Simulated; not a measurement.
C2H4AlFS: results and run times by method

C2H4AlFS has 9 atoms, and is taken here as neutral and with spin multiplicity 1. A run at the CCSD(T)/def2-TZVPP level (233 basis functions) took 91 s, on 4 threads of an Arm Neoverse V1.

Neighbour distances include: Al–S 2.40 Å, C–S 1.64 Å, Al–C 1.97 Å, C–F 1.37 Å. Single points, computed with an electronic-structure code. Hardware for each run: 4 threads of an Arm Neoverse V1.

Method     Basis                       Energy (hartree)  Correlation energy (hartree)  HOMO–LUMO gap (eV)  Dipole (D)  Wall time  Notes
PBE-D4     def2-TZVPP (233 functions)  −818.64120        –                             2.25                2.28        2.4 s      also forces
r²SCAN-D4  def2-TZVPP (233 functions)  −818.99988        –                             2.59                2.29        4.7 s      also forces
B3LYP-D4   def2-TZVPP (233 functions)  −819.19603        –                             3.97                2.21        4.2 s      also forces
PBE0-D4    def2-TZVPP (233 functions)  −818.70080        –                             4.36                –           2.8 s
ωB97X-V    def2-TZVPP (233 functions)  −818.98250        –                             8.92                –           7.5 s
B2PLYP     def2-TZVPP (233 functions)  −818.77225        –                             –                   –           5.5 s      13 frozen orbitals
MP2        def2-QZVPP (431 functions)  −817.92120        −0.88550                      –                   –           18 s       13 frozen orbitals
CCSD(T)    def2-TZVPP (233 functions)  −817.90768        −0.89797                      –                   –           91 s       13 frozen orbitals

At the same numerical settings on the same kind of machine, r²SCAN-D4/def2-TZVPP took about 2.0 times as long as PBE-D4/def2-TZVPP, and B3LYP-D4/def2-TZVPP about 1.8 times. No ratio to PBE-D4/def2-TZVPP is drawn for the other higher levels, since the runs differ in settings.

The CCSD(T)/def2-TZVPP run was launched with:
    dft run in.yaml --threads 4 --pin off --events-out ev --progress --plain --max-ram 10444MiB

Times are wall-clock times, each measured once on a host shared with other jobs, which makes it rough. The times of the program are those of a development build of December 2026. Unless noted, its times include a search for a lower state from other starts. Results belong to these settings; their convergence is not shown here.
